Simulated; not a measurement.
CH7GaSi2 at 8 levels of theory: results, times and hardware

CH7GaSi2 has 11 atoms, and is taken here as neutral and with spin multiplicity 1. A run at the CCSD(T)/def2-TZVPP level (261 basis functions) finished in 2.2 min, on 4 threads of an Arm Neoverse V2.

Neighbour distances include: Ga–Si 2.59 Å, Si–Si 2.34 Å, Si–C 1.88 Å, Si–H 1.49 to 1.50 Å. Single points, run with an electronic-structure code. Each one ran with 4 threads of an Arm Neoverse V2.

Method     Basis                       Energy (hartree)  Correlation energy (hartree)  HOMO–LUMO gap (eV)  Dipole (D)  Wall time  Notes
PBE-D4     def2-TZVPP (261 functions)  −2545.53233       –                             1.90                0.84        2.4 s      also forces
r²SCAN-D4  def2-TZVPP (261 functions)  −2546.08328       –                             2.22                0.66        4.3 s      also forces
PBE0-D4    def2-TZVPP (261 functions)  −2545.63606       –                             3.47                –           3.1 s
ωB97M-V    def2-TZVPP (261 functions)  −2545.99064       –                             7.02                1.00        13 s       also forces
ωB97X-V    def2-TZVPP (261 functions)  −2545.89229       –                             7.34                –           8.5 s
B2PLYP     def2-TZVPP (261 functions)  −2545.52369       –                             –                   –           6.0 s      20 frozen orbitals
MP2        def2-QZVPP (496 functions)  −2544.04845       −0.90621                      –                   –           24 s       20 frozen orbitals
CCSD(T)    def2-TZVPP (261 functions)  −2543.79615       −0.71340                      –                   –           2.2 min    20 frozen orbitals

With matching settings and hardware, r²SCAN-D4/def2-TZVPP took about 1.8 times as long as PBE-D4/def2-TZVPP, and ωB97M-V/def2-TZVPP about 5.2 times. No ratio to PBE-D4/def2-TZVPP is drawn for the other higher levels, since the runs differ in settings.

The CCSD(T)/def2-TZVPP run was launched with:
    dft run in.yaml --threads 4 --pin off --events-out ev --progress --plain --max-ram 10444MiB

Times are wall-clock times, each measured once on a host shared with other jobs, which makes it rough. The times of the program are those of a development build of December 2026. Unless noted, its times include a search for a lower state from other starts. Results belong to these settings; their convergence is not shown here.
